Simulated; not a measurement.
C3H5NO at 11 levels of theory: results, times and hardware

C3H5NO (SMILES NC1=C(O)C1) has 10 atoms, and is taken here as neutral and with spin multiplicity 1. A run at the CCSD(T)/def2-TZVPP level (225 basis functions) needed 3.1 min, on 2 threads of an AMD EPYC 7R43 (Zen 3). Every run below took under five minutes.

Neighbour distances include: C–O 1.34 Å, C–N 1.37 Å, C–C 1.29 to 1.51 Å, O–H 0.96 Å. Single points, computed with an electronic-structure code. Each run used 2 threads of an AMD EPYC 7R43 (Zen 3).

Method     Basis                       Energy (hartree)  Correlation energy (hartree)  HOMO–LUMO gap (eV)  Dipole (D)  Wall time  Notes
LDA        def2-TZVPP (225 functions)  −245.24853        –                             4.24                –           2.6 s
revPBE-D4  def2-TZVPP (225 functions)  −247.25771        –                             4.20                –           2.8 s
B97M-V     def2-TZVPP (225 functions)  −247.27298        –                             4.71                –           12 s
r²SCAN-D4  def2-TZVPP (225 functions)  −247.16604        –                             5.10                1.14        7.0 s      also forces
HSE06-D4   def2-TZVPP (225 functions)  −247.01388        –                             5.47                –           5.5 s
PBE0-D4    def2-TZVPP (225 functions)  −247.02707        –                             6.23                –           4.2 s
ωB97X-V    def2-TZVPP (225 functions)  −247.22335        –                             10.39               –           11 s
PBE-QIDH   def2-TZVPP (225 functions)  −246.97892        –                             –                   –           8.5 s      5 frozen orbitals
MP2        6-31++G** (120 functions)   −246.49417        −0.76484                      –                   –           4.7 s      5 frozen orbitals; also forces
RPA@PBE    def2-TZVPP (225 functions)  −247.21925        −1.45415                      –                   –           9.5 s      5 frozen orbitals
CCSD(T)    def2-TZVPP (225 functions)  −246.80608        −0.99085                      –                   –           3.1 min    5 frozen orbitals

With matching settings and hardware, PBE-QIDH/def2-TZVPP took about 3.3 times as long as LDA/def2-TZVPP, RPA@PBE/def2-TZVPP about 3.7 times and CCSD(T)/def2-TZVPP about 73 times. No ratio to LDA/def2-TZVPP is drawn for r²SCAN-D4/def2-TZVPP or MP2/6-31++G**, since the runs differ in settings.

The CCSD(T)/def2-TZVPP run was launched with:
    dft run in.yaml --threads 2 --pin off --events-out ev --progress --plain --max-ram 4352MiB

Times are wall-clock times, each measured once on a host shared with other jobs, which makes it rough. The program was a development build of December 2026, and later builds may differ in speed. Unless noted, its times include a search for a lower state from other starts. Results belong to these settings; their convergence is not shown here.
